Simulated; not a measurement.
# What LDA and CCSD(T) cost for CH4F2OSi

CH4F2OSi (SMILES FC(F)O[SiH3]) has 9 atoms, and is taken here as neutral and with spin multiplicity 1. A run at the CCSD(T)/def2-TZVPP level (222 basis functions) needed 1.9 min, on 4 threads of an Intel Xeon at 2.5 GHz. Every run below took under five minutes.

Neighbour distances include: Si–O 1.68 Å, C–F 1.35 to 1.36 Å, C–O 1.34 Å, Si–H 1.48 Å. Single points, computed with an electronic-structure code. Each run used 4 threads of an Intel Xeon at 2.5 GHz.

| Method | Basis | Energy (hartree) | Correlation energy (hartree) | HOMO–LUMO gap (eV) | Dipole (D) | Wall time | Notes |
| --- | --- | --- | --- | --- | --- | --- | --- |
| LDA | def2-TZVPP (222 functions) | −601.76604 | – | 6.93 | – | 3.1 s |  |
| revPBE-D4 | def2-TZVPP (222 functions) | −604.94767 | – | 7.16 | – | 4.2 s |  |
| B97M-V | def2-TZVPP (222 functions) | −604.93038 | – | 7.76 | – | 10 s |  |
| r²SCAN-D4 | def2-TZVPP (222 functions) | −604.93552 | – | 7.92 | 1.06 | 6.5 s | also forces |
| CAM-B3LYP-D4 | def2-TZVPP (222 functions) | −605.02925 | – | 11.94 | – | 6.0 s |  |
| HSE06-D4 | def2-TZVPP (222 functions) | −604.64494 | – | 8.72 | – | 6.0 s |  |
| PBE0-D4 | def2-TZVPP (222 functions) | −604.66539 | – | 9.50 | – | 4.9 s |  |
| PBE-QIDH | def2-TZVPP (222 functions) | −604.53917 | – | – | – | 8.5 s | 9 frozen orbitals |
| MP2 | def2-QZVPP (418 functions) | −604.19681 | −1.10533 | – | – | 34 s | 9 frozen orbitals |
| RPA@PBE | def2-TZVPP (222 functions) | −604.60176 | −1.60423 | – | – | 9.5 s | 9 frozen orbitals |
| CCSD(T) | def2-TZVPP (222 functions) | −604.14685 | −1.07870 | – | – | 1.9 min | 9 frozen orbitals |

With matching settings and hardware, PBE-QIDH/def2-TZVPP took about 2.7 times as long as LDA/def2-TZVPP, RPA@PBE/def2-TZVPP about 3.1 times and CCSD(T)/def2-TZVPP about 37 times. No ratio to LDA/def2-TZVPP is drawn for r²SCAN-D4/def2-TZVPP or MP2/def2-QZVPP, since the runs differ in settings.

The CCSD(T)/def2-TZVPP run was launched with `dft run in.yaml --threads 4 --pin off --events-out ev --progress --plain --max-ram 10444MiB`.

Each time is the wall time of a single run on a shared host, where other jobs can slow it. The program was a development build of December 2026, and later builds may differ in speed. Unless noted, its times include a search for a lower state from other starts. Results belong to these settings; their convergence is not shown here.
